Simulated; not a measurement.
# C6H8Ge: results and run times by method

C6H8Ge (SMILES C#CCC#[C][GeH2][CH3]) has 15 atoms, and is taken here as neutral and with spin multiplicity 1. A run at the r²SCAN-D4/def2-SVP level (156 basis functions) needed 1.8 s, on 4 threads of an Arm Neoverse V2. Every run below took under ten seconds.

Neighbour distances: Ge–C 1.90 to 1.96 Å, C–C 1.20 to 1.46 Å, Ge–H 1.50 Å, C–H 1.05 to 1.10 Å. Single points, computed with an electronic-structure code. Hardware for each run: 4 threads of an Arm Neoverse V2.
- r²SCAN-D4 (def2-SVP, 156 functions; no search from other starts): 1.8 s; energy −2309.73079 hartree
- HF (STO-3G, 56 functions): 0.22 s; energy −2280.72255 hartree

No cost ratio is given, since the runs differ in settings.

The r²SCAN-D4/def2-SVP run was launched with `dft run input.yaml --threads 4 --pin off --max-ram 7830MiB --events-out events.jsonl --progress --plain --runs-dir runs`.

Times are wall-clock times, each measured once on a shared host, where other jobs can slow it. The times of the program are those of a development build of December 2026. Unless noted, its times include a search for a lower state from other starts. Results belong to these settings; their convergence is not shown here.
